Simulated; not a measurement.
# Timings for K3CrF6: PBE and r²SCAN

The system is a crystal of composition K3CrF6. A relaxation of cell and atoms at the r²SCAN level (10 atoms, 6×6×6 k mesh) needed 2.5 min, on 1 thread of an Intel Xeon Platinum 8488C (Sapphire Rapids).

Starting cell: 10 atoms, space group Fm-3m, edges of 6.161 Å, angles of 60°, 16.54 Å³ per atom. Relaxations of cell and atoms, computed with an electronic-structure code. Further output: populations. Settings: a 6×6×6 k mesh; spin-polarised.

| Method | Basis | Relaxed volume (Å³/atom) | Gap (eV) | Net moment (μB) | Wall time | Hardware |
| --- | --- | --- | --- | --- | --- | --- |
| PBE | PAW, 420 eV | 17.42 | 2.50 | 3.00 | 4.0 min | 1 thread, Arm Neoverse N1 |
| r²SCAN | PAW, 500 eV | 16.59 | 3.77 | 3.00 | 2.5 min | 1 thread, Intel Xeon Platinum 8488C (Sapphire Rapids) |

No cost ratio is given, since the runs differ in hardware and settings.

The r²SCAN run was launched with `dft run input.yaml --threads 1 --pin off --max-ram 2560MiB --backend cpu --events-out ev --progress --plain --runs-dir out`.

Each time is the wall time of a single run on a shared host, where other jobs can slow it. The program was a development build of December 2026, and later builds may differ in speed. With spin, its times can include a search for a lower state. Gaps are read on the k mesh, which can miss the band edges. Some runs may not have reached the lowest state. Results belong to these settings; their convergence is not shown here.
